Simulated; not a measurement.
SiSbH4OF: results and run times by method

SiSbH4OF (SMILES [OH][Sb]([F])[SiH3]) has 8 atoms, and is taken here as neutral and with spin multiplicity 1. A run at the CCSD(T)/def2-TZVPP level (210 basis functions) took 84 s, on 4 threads of an Intel Xeon Platinum 8375C (Ice Lake).

Neighbour distances include: Si–Sb 2.61 Å, Sb–F 1.93 Å, Sb–O 1.95 Å, Si–H 1.49 Å. Single points, computed with an electronic-structure code. Settings: core potential. Each one ran with 4 threads of an Intel Xeon Platinum 8375C (Ice Lake).

Method     Basis                       Energy (hartree)  Correlation energy (hartree)  HOMO–LUMO gap (eV)  Dipole (D)  Wall time  Notes
LDA        def2-TZVPP (210 functions)  −704.63081        –                             3.86                –           1.4 s
BLYP-D4    def2-TZVPP (210 functions)  −707.29884        –                             3.91                –           1.6 s
B97M-V     def2-TZVPP (210 functions)  −707.22073        –                             4.36                –           4.7 s
r²SCAN-D4  def2-TZVPP (210 functions)  −707.34528        –                             4.38                2.12        3.5 s      also forces
HF         def2-SVP (92 functions)     −704.59976        –                             –                   –           0.75 s
HSE06-D4   def2-TZVPP (210 functions)  −707.04761        –                             5.03                –           2.8 s
PBE0-D4    def2-TZVPP (210 functions)  −707.06392        –                             5.79                –           2.6 s
ωB97X-V    def2-TZVPP (210 functions)  −707.22817        –                             9.93                –           6.0 s
PBE-QIDH   def2-TZVPP (210 functions)  −706.74874        –                             –                   –           6.5 s      11 frozen orbitals
MP2        def2-QZVPP (386 functions)  −706.23805        −1.26295                      –                   –           15 s       11 frozen orbitals
RPA@PBE    def2-TZVPP (210 functions)  −706.36333        −1.48034                      –                   –           4.7 s      11 frozen orbitals
CCSD(T)    def2-TZVPP (210 functions)  −705.96754        −1.01444                      –                   –           84 s       11 frozen orbitals

With matching settings and hardware, PBE-QIDH/def2-TZVPP took about 4.8 times as long as LDA/def2-TZVPP, RPA@PBE/def2-TZVPP about 3.5 times and CCSD(T)/def2-TZVPP about 62 times. No ratio to LDA/def2-TZVPP is drawn for r²SCAN-D4/def2-TZVPP or MP2/def2-QZVPP, since the runs differ in settings.

The CCSD(T)/def2-TZVPP run was launched with:
    dft run in.yaml --threads 4 --pin off --events-out ev --progress --plain --max-ram 10444MiB

Each time is the wall time of a single run on a host shared with other jobs, which makes it rough. The times of the program are those of a development build of December 2026. Unless noted, its times include a search for a lower state from other starts. The results hold for the settings shown, and need not be converged.
